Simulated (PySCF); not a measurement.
# The cost of calculations on C8H11N

C8H11N (SMILES CCc1ccccc1N) has 20 atoms, and is taken here as neutral and with spin multiplicity 1. A run at the PBE0/def2-SVPD level (268 basis functions) took 33 s in PySCF, on 1 thread of an Arm Neoverse V2. Every run below took under a minute.

Neighbour distances: C–N 1.38 Å, C–C 1.39 to 1.52 Å, N–H 1.01 Å, C–H 1.09 to 1.11 Å. NMR calculation, computed with PySCF 2.14.0 (with in-house routines). Settings: pcSseg-1 (208 functions); density fitting; continuum solvent, chloroform. ωB97X-D took 50 s on 1 thread of an Arm Neoverse V2. Result: mean C shielding 81.6 ppm, mean H shielding 27.37 ppm, HOMO–LUMO gap 9.36 eV.

The geometry is the same as above. Single point, computed with PySCF 2.14.0 (with in-house routines). Settings: def2-SVPD (268 functions); density fitting; continuum solvent, chloroform. PBE0 took 33 s on 1 thread of an Arm Neoverse V2. Result: energy −365.56507 hartree, HOMO–LUMO gap 5.88 eV, dipole 2.38 D.

Each time is the wall time of a single run on a shared host, where other jobs can slow it. Results belong to these settings; their convergence is not shown here.
